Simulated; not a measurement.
# How long does CCSD(T) take for CH3ISi?

CH3ISi has 6 atoms, and is taken here as neutral and with spin multiplicity 1. A run at the CCSD(T)/def2-TZVPP level (165 basis functions) finished in 27 s, on 2 threads of an Intel Xeon Platinum 8223CL.

Neighbour distances: C–I 2.14 Å, Si–C 1.90 Å, Si–H 1.53 Å, C–H 1.09 Å. Single points, run with an electronic-structure code. Settings: def2-TZVPP (165 functions); core potential. Each run used 2 threads of an Intel Xeon Platinum 8223CL.

| Method | Energy (hartree) | Correlation energy (hartree) | HOMO–LUMO gap (eV) | Wall time | Notes |
| --- | --- | --- | --- | --- | --- |
| PBE-D4 | −626.85209 | – | – | 1.4 s |  |
| r²SCAN-D4 | −627.12378 | – | – | 2.7 s |  |
| B3LYP-D4 | −627.19342 | – | – | 2.1 s |  |
| PBE0-D4 | −626.90873 | – | 3.89 | 2.1 s |  |
| ωB97M-V | −627.00554 | – | – | 6.0 s |  |
| CCSD(T) | −625.96099 | −0.79773 | – | 27 s | 10 frozen orbitals |

On like hardware and at like settings, r²SCAN-D4 took about 1.8 times as long as PBE-D4, ωB97M-V about 4.1 times and CCSD(T) about 18 times.

The CCSD(T) run was launched with `dft run in.yaml --threads 2 --pin off --events-out ev --progress --plain --max-ram 4352MiB`.

Times are wall-clock times, each measured once on a shared host, where other jobs can slow it. The program was a development build of December 2026, and later builds may differ in speed. Unless noted, its times include a search for a lower state from other starts. The results hold for the settings shown, and need not be converged.
